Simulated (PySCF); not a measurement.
# C6H6F3N at 2 levels of theory: results, times and hardware

C6H6F3N (SMILES Cn1cccc1C(F)(F)F) has 16 atoms, and is taken here as neutral and with spin multiplicity 1. A TDDFT calculation at the PBE0/def2-SVPD level (257 basis functions) took 50 s in PySCF, on 1 thread of an Arm Neoverse V2. Every run below took under a minute.

Neighbour distances: C–F 1.34 to 1.35 Å, C–N 1.35 to 1.44 Å, C–C 1.37 to 1.48 Å, C–H 1.07 to 1.09 Å. TDDFT calculations with polarisability, computed with PySCF 2.14.0 (with in-house routines). Settings: density fitting. Hardware for each run: 1 thread of an Arm Neoverse V2.

| Method | Basis | Lowest singlet excitation (eV) | HOMO–LUMO gap (eV) | Wall time | Notes |
| --- | --- | --- | --- | --- | --- |
| LC-ωPBE | MINI (56 functions) | 7.40 | 12.23 | 9.2 s | 3 singlets and 2 triplets; Tamm–Dancoff |
| PBE0 | def2-SVPD (257 functions) | 6.10 | 6.77 | 50 s | 6 singlets and 2 triplets; also fields on a grid |

No ratio is drawn from the two times, since the runs differ in settings.

Times are wall-clock times, each measured once on a host shared with other jobs, which makes it rough. The results hold for the settings shown, and need not be converged.
